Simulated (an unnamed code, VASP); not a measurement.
The cost of calculations on Ga4PN3

The system is a crystal of composition Ga4PN3. A run at the r²SCAN level (8 atoms, 8×8×4 k mesh) finished in 26 s in the unnamed code, on 2 threads of an Arm Neoverse V2.

Cell: 8 atoms, space group P-4m2, edges of 3.367, 3.367 and 9.361 Å, angles of 90°, 13.27 Å³ per atom. Single points with forces, stress and bands on a path, computed with the unnamed code. Settings: an 8×8×4 k mesh; no spin polarisation. Hardware for each run: 2 threads of an Arm Neoverse V2.

Method  Basis        Gap (eV)  Pressure (GPa)  Largest force (eV/Å)  Wall time
PBE     PAW, 420 eV  none      4.8             0.028                 11 s
r²SCAN  PAW, 500 eV  none      0.0             0.001                 26 s

No ratio is drawn from the two times, since the runs differ in settings.

Starting cell: 8 atoms, space group P-4m2, edges of 3.401, 3.401 and 9.490 Å, angles of 90°, 13.72 Å³ per atom. Relaxation of cell and atoms, run with VASP 6.6.1. Settings: plane waves to 660 eV with PAW (Ga_d, N, P); an 8×8×4 k mesh; no spin polarisation; r²SCAN. Result: relaxed volume 13.32 Å³/atom, no gap.

The r²SCAN (unnamed code) run was launched with:
    dft run input.yaml --threads 2 --pin off --max-ram 3686MiB --backend cpu --events-out ev --progress --plain --runs-dir out

Each time is the wall time of a single run on a shared host, where other jobs can slow it. The unnamed code was a development build of December 2026, and later builds may differ in speed. Results belong to these settings; their convergence is not shown here.
